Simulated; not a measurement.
# Timings for C2H6BF: PBE, PBE0 and more

C2H6BF has 10 atoms, and is taken here with a charge of −1 and with spin multiplicity 2. A run at the PBE0-D4/def2-TZVPD level (205 basis functions) needed 6.5 s, on 4 threads of an Arm Neoverse V2, building on an earlier run.

Neighbour distances: B–F 1.34 Å, B–C 1.57 Å, C–H 1.10 to 1.11 Å. Single points, computed with an electronic-structure code. Settings: def2-TZVPD (205 functions); unrestricted; no search from other starts; started from an earlier run. Each one ran with 4 threads of an Arm Neoverse V2.
- PBE-D4: 4.9 s; energy −204.39957 hartree
- r²SCAN-D4: 8.0 s; energy −204.53571 hartree
- PBE0-D4: 6.5 s; energy −204.41863 hartree

No ratio to PBE-D4 is drawn for r²SCAN-D4 or PBE0-D4, because of a start from an earlier run. The highest filled level lies above zero in at least one run, where the extra charge is then held only by the finite basis.

The PBE0-D4 run was launched with `dft run in.yaml --threads 4 --pin off --events-out ev --progress --plain --max-ram 3916MiB`.

Times are wall-clock times, each measured once on a shared host, where other jobs can slow it. The program was a development build of December 2026, and later builds may differ in speed. Results belong to these settings; their convergence is not shown here.
